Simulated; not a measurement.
# Ir2Rh3 at 2 levels of theory: results, times and hardware

The system is a crystal of composition Ir2Rh3. A run at the r²SCAN level (5 atoms, 18×18×18 k mesh) finished in 2.9 min, on 4 threads of an Arm Neoverse V2. Every run below took under five minutes.

Cell: 5 atoms, space group R-3m, edges of 11.211 Å, angles of 13.9°, 14.23 Å³ per atom. Single points with forces and stress, computed with an electronic-structure code. Settings: no spin polarisation.
- PBE (plane waves to 420 eV with PAW; 6×6×6 mesh): 3.9 s on 1 thread of an Intel Xeon Platinum 8375C (Ice Lake); no gap, pressure 0.5 GPa, largest force 0.023 eV/Å
- r²SCAN (plane waves to 500 eV with PAW; 18×18×18 mesh; also bands on a path, DOS, Bader charges, populations and fields on a grid): 2.9 min on 4 threads of an Arm Neoverse V2; no gap, pressure −6.7 GPa, largest force 0.030 eV/Å

No cost ratio is given, since the runs differ in hardware and settings.

The r²SCAN run was launched with `dft run input.yaml --threads 4 --pin off --max-ram 8192MiB --backend cpu --events-out ev --progress --plain --runs-dir out`.

Times are wall-clock times, each measured once on a host shared with other jobs, which makes it rough. The program was a development build of December 2026, and later builds may differ in speed. The results hold for the settings shown, and need not be converged.
